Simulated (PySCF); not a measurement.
# What PBE and B3LYP cost for Si2PNH8S

Si2PNH8S (SMILES N[SiH2]S[SiH2]P) has 13 atoms, and is taken here as neutral and with spin multiplicity 1. An NMR calculation at the B3LYP/pcSseg-1 level (153 basis functions) took 16 s in PySCF, on 1 thread of an Arm Neoverse V2.

Neighbour distances include: Si–S 2.15 to 2.16 Å, Si–P 2.26 Å, Si–N 1.72 Å, P–H 1.43 Å. NMR calculations, computed with PySCF 2.14.0 (with in-house routines). Settings: pcSseg-1 (153 functions); density fitting. Hardware for each run: 1 thread of an Arm Neoverse V2.
- BP86: 18 s; mean H shielding 27.87 ppm, HOMO–LUMO gap 5.08 eV
- PBE: 19 s; mean H shielding 27.81 ppm, HOMO–LUMO gap 5.06 eV
- B3LYP: 16 s; mean H shielding 28.17 ppm, HOMO–LUMO gap 6.60 eV
- B97-2: 15 s; mean H shielding 28.15 ppm, HOMO–LUMO gap 6.79 eV
- PBE0: 15 s; mean H shielding 27.97 ppm, HOMO–LUMO gap 7.02 eV

On like hardware and at like settings, PBE0 took about 0.79 times as long as PBE. A ratio under one can come from fewer iterations or a quieter host.

Times are wall-clock times, each measured once on a shared host, where other jobs can slow it. Results belong to these settings; their convergence is not shown here.
